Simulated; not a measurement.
# TaH2O2Cl3: results and run times by method

TaH2O2Cl3 has 8 atoms, and is taken here as neutral and with spin multiplicity 3, which need not be its ground state. A run at the PBE0/def2-SVPD level (178 basis functions) took 44 s, on 2 threads of an Arm Neoverse V1.

Neighbour distances: Ta–Cl 2.31 to 2.37 Å, Ta–O 1.86 to 1.89 Å, O–H 0.96 to 0.97 Å. Single point, run with an electronic-structure code. Settings: def2-SVPD (178 functions); unrestricted; core potential. PBE0 took 44 s on 2 threads of an Arm Neoverse V1. Result: energy −1588.26071 hartree.

Another geometry was used too. Neighbour distances: Ta–Cl 2.25 to 2.26 Å, Ta–O 1.80 Å, O–H 0.95 Å. Single point, run with an electronic-structure code. Settings: def2-SVP (124 functions); unrestricted; no search from other starts; core potential. r²SCAN-D4 took 12 s on 2 threads of an Arm Neoverse V1. Result: energy −1588.70126 hartree.

The PBE0/def2-SVPD run was launched with `dft run input.yaml --threads 2 --pin off --max-ram 5220MiB --events-out events.jsonl --progress --plain --runs-dir runs`.

Times are wall-clock times, each measured once on a host shared with other jobs, which makes it rough. The times of the program are those of a development build of December 2026. Unless noted, its times include a search for a lower state from other starts. The results hold for the settings shown, and need not be converged.
